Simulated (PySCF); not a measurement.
What OLYP and PBE0 cost for C5H2NO2

C5H2NO2 (SMILES N#Cc1ccc([O-])o1) has 10 atoms, and is taken here with a charge of −1 and with spin multiplicity 1. An NMR calculation at the PBE0/pcSseg-1 level (146 basis functions) needed 22 s in PySCF, on 1 thread of an Intel Xeon Platinum 8488C (Sapphire Rapids).

Neighbour distances: C–O 1.23 to 1.39 Å, C–N 1.16 Å, C–C 1.37 to 1.42 Å, C–H 1.07 to 1.08 Å. NMR calculations with field gradients and a triplet excitation, run with PySCF 2.14.0 (with in-house routines). Settings: pcSseg-1 (146 functions); density fitting. Hardware for each run: 1 thread of an Intel Xeon Platinum 8488C (Sapphire Rapids).

Method  Mean C shielding (ppm)  Mean H shielding (ppm)  HOMO–LUMO gap (eV)  Wall time  Notes
OLYP    61.9                    25.73                   3.13                30 s       continuum solvent, acetonitrile
PBE0    61.2                    26.18                   4.75                22 s       also fields on a grid

No ratio is drawn from the two times, since the runs differ in settings.

Times are wall-clock times, each measured once on a shared host, where other jobs can slow it. Results belong to these settings; their convergence is not shown here.
